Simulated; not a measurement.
# How long does HSE06 take for Ge48SiH18Cl2?

The system is a slab of composition Ge48SiH18Cl2. A run at the HSE06-D3(BJ) level (69 atoms, 1×1×1 k mesh) needed 26 s, on one NVIDIA H100 GPU and 4 threads of an AMD EPYC 7R13 (Zen 3).

Cell: 69 atoms, edges of 11.316, 11.316 and 23.742 Å, angles of 90°. Single points, run with an electronic-structure code. Settings: a 1×1×1 k mesh; no spin polarisation. Each one ran with one NVIDIA H100 GPU and 4 threads of an AMD EPYC 7R13 (Zen 3).

| Method | Basis | Gap (eV) | Largest force (eV/Å) | Wall time | Notes |
| --- | --- | --- | --- | --- | --- |
| LDA | PAW, 420 eV | 0.51 | 0.494 | 8.6 s | also forces |
| PBE | PAW, 420 eV | 0.56 | 0.270 | 6.6 s | also forces |
| r²SCAN | PAW, 500 eV | 0.74 | 0.342 | 13 s | also forces |
| HSE06-D3(BJ) | PAW, 420 eV | 1.09 | – | 26 s |  |

No ratio to PBE is drawn for r²SCAN or HSE06-D3(BJ), since the runs differ in settings. The gap is 0.53 eV wider with HSE06-D3(BJ) than with PBE.

Each time is the wall time of a single run on a host shared with other jobs, which makes it rough. Other jobs may have used the GPU too. The times of the program are those of a development build of December 2026. Gaps lie between the cell's highest filled and lowest empty level on the k mesh. The results hold for the settings shown, and need not be converged.
